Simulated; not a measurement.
# The cost of calculations on Cd4S5

Cd4S5 has 9 atoms, and is taken here as neutral and with spin multiplicity 1. A run at the RPA@PBE/def2-SVP level (214 basis functions) took 14 s, on 4 threads of an Arm Neoverse V2, building on an earlier run. Every run below took under a minute.

Neighbour distances: Cd–Cd 3.00 to 3.47 Å, Cd–S 2.46 to 2.98 Å, S–S 2.12 to 2.13 Å. Single points, run with an electronic-structure code. Settings: no search from other starts; core potential; started from an earlier run. Each run used 4 threads of an Arm Neoverse V2.

| Method | Basis | Energy (hartree) | Correlation energy (hartree) | HOMO–LUMO gap (eV) | Wall time | Notes |
| --- | --- | --- | --- | --- | --- | --- |
| PBE-D4 | def2-SVP (214 functions) | −2660.64161 | – | 0.66 | 6.0 s |  |
| r²SCAN-D4 | def2-TZVP (345 functions) | −2662.39505 | – | 0.75 | 23 s |  |
| PBE0-D4 | def2-SVP (214 functions) | −2660.74575 | – | 1.61 | 9.0 s |  |
| B2PLYP | def2-TZVP (345 functions) | −2661.05682 | – | – | 36 s | 25 frozen orbitals |
| MP2 | def2-SVP (214 functions) | −2656.61953 | −2.13103 | – | 9.0 s | 25 frozen orbitals |
| RPA@PBE | def2-SVP (214 functions) | −2657.35891 | −3.03849 | – | 14 s | 25 frozen orbitals |

No ratio to PBE-D4/def2-SVP is drawn for the higher levels, because of different settings or a start from an earlier run.

The RPA@PBE/def2-SVP run was launched with `dft run in.yaml --threads 4 --pin off --events-out ev --progress --plain --max-ram 4787MiB`.

Each time is the wall time of a single run on a shared host, where other jobs can slow it. The times of the program are those of a development build of December 2026. Results belong to these settings; their convergence is not shown here.
